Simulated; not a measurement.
How long does PBE0 take for Cd7S7?

Cd7S7 has 14 atoms, and is taken here as neutral and with spin multiplicity 3, which need not be its ground state. A run at the PBE0-D4/def2-TZVP level (539 basis functions) finished in 22 s, on one NVIDIA H100 GPU and 2 threads of an AMD EPYC 7R13 (Zen 3). Every run below took under a minute.

Neighbour distances: Cd–Cd 3.20 to 3.55 Å, Cd–S 2.31 to 2.84 Å. Single points, computed with an electronic-structure code. Settings: def2-TZVP (539 functions); unrestricted; no search from other starts; density fitting; core potential. Hardware for each run: one NVIDIA H100 GPU and 2 threads of an AMD EPYC 7R13 (Zen 3).

Method   Energy (hartree)  Wall time  Notes
PBE-D4   −3961.09791       11 s       started from an earlier run
PBE0-D4  −3961.21902       22 s

No cost ratio is given, since the runs differ in settings.

The PBE0-D4 run was launched with:
    dft run in.yaml --threads 2 --pin off --events-out ev --progress --plain --max-ram 32768MiB --backend cuda --devices 0, --max-vram 18GiB

Each time is the wall time of a single run on a host shared with other jobs, which makes it rough. Other jobs may have used the GPU too. The program was a development build of December 2026, and later builds may differ in speed. Results belong to these settings; their convergence is not shown here.
